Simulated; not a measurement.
# How long does r²SCAN take for C2F2S?

C2F2S has 5 atoms, and is taken here as neutral and with spin multiplicity 1. A run at the r²SCAN-D4/def2-SVP level (74 basis functions) took 2.5 s, on 2 threads of an Arm Neoverse V1.

Neighbour distances: C–F 1.28 Å, C–C 1.20 Å. No bond of normal length joins C2F2 and S, which come within 3.53 Å. Single points, computed with an electronic-structure code. Each run used 2 threads of an Arm Neoverse V1.
- r²SCAN-D4 (def2-SVP, 74 functions; no search from other starts): 2.5 s; energy −673.27882 hartree
- HF (STO-3G, 29 functions): 0.34 s; energy −663.77471 hartree

No ratio is drawn from the two times, since the runs differ in settings.

The r²SCAN-D4/def2-SVP run was launched with `dft run input.yaml --threads 2 --pin off --max-ram 4350MiB --events-out events.jsonl --progress --plain --runs-dir runs`.

Each time is the wall time of a single run on a host shared with other jobs, which makes it rough. The times of the program are those of a development build of December 2026. Unless noted, its times include a search for a lower state from other starts. The results hold for the settings shown, and need not be converged.
